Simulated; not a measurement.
How long does B3LYP take for CH5ClO2Ti?

CH5ClO2Ti has 10 atoms, and is taken here with a charge of +1 and with spin multiplicity 2. A run at the B3LYP-D3(BJ)/aug-cc-pVDZ level (200 basis functions) needed 23 s, on 4 threads of an Arm Neoverse V2. Every run below took under a minute.

Neighbour distances include: Ti–Cl 2.21 Å, Ti–O 1.77 to 1.78 Å, Ti–C 2.05 Å, O–H 0.96 Å. Single point with forces, computed with an electronic-structure code. Settings: 6-31G* (104 functions); unrestricted; density fitting. PBEsol took 19 s on 4 threads of an Arm Neoverse V2. Result: energy −1498.04389 hartree.

Another geometry was used too. Neighbour distances include: Ti–Cl 2.76 Å, Ti–O 1.29 to 1.78 Å, Ti–C 2.31 Å, Ti–H 2.25 Å. No bond of normal length joins CH4ClO2Ti and H, which come within 1.33 Å. The geometry need not be a minimum. Single point with forces, computed with an electronic-structure code. Settings: aug-cc-pVDZ (200 functions); restricted open-shell; density fitting. B3LYP-D3(BJ) took 23 s on 4 threads of an Arm Neoverse V2. Result: energy −1500.61450 hartree.

The B3LYP-D3(BJ)/aug-cc-pVDZ run was launched with:
    dft run in.yaml --threads 4 --pin off --events-out ev --progress --plain --max-ram 10444MiB

Each time is the wall time of a single run on a shared host, where other jobs can slow it. The times of the program are those of a development build of December 2026. Unless noted, its times include a search for a lower state from other starts. Results belong to these settings; their convergence is not shown here.
